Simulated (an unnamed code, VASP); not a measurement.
# Sn4Te4 at 3 levels of theory: results, times and hardware

The system is a slab of composition Sn4Te4. A run at the HSE06 level (8 atoms, 4×4×1 k mesh) needed 45 min in VASP, with 4 MPI ranks on an Intel Xeon Platinum 8488C (Sapphire Rapids).

Cell: 8 atoms, edges of 4.444, 4.444 and 22.427 Å, angles of 90°. Single points with forces and stress, computed with VASP 6.6.1. Settings: plane waves to 520 eV with PAW (Sn_d, Te); no spin polarisation.

| Method | k mesh | Gap (eV) | Largest force (eV/Å) | Wall time | Hardware | Notes |
| --- | --- | --- | --- | --- | --- | --- |
| PBEsol | 6×6×1 | 0.87 | 0.038 | 9.8 min | 1 MPI rank, Intel Xeon Platinum 8488C (Sapphire Rapids) | also fields on a grid |
| HSE06 | 4×4×1 | 1.19 | 0.197 | 45 min | 4 MPI ranks, Intel Xeon Platinum 8488C (Sapphire Rapids) | PRECFOCK = Fast |

No cost ratio is given, since the runs differ in hardware and settings. The time of HSE06 includes a first step with PBE, which took 2.7 min.

Another structure of this composition, at the start: 8 atoms, edges of 4.507, 4.507 and 23.560 Å, angles of 90°. Relaxation of the atoms, computed with the unnamed code. Further output: fields on a grid. Settings: plane waves to 500 eV with PAW (an earlier set); a 6×6×1 k mesh; no spin polarisation. r²SCAN result: gap 1.08 eV.

Each step of the HSE06 run was launched with `mpirun -np 4 vasp_std > vasp.out`.

Each time is the wall time of a single run on a host shared with other jobs, which makes it rough. The unnamed code was a development build of December 2026. Gaps lie between the cell's highest filled and lowest empty level on the k mesh. The results hold for the settings shown, and need not be converged.
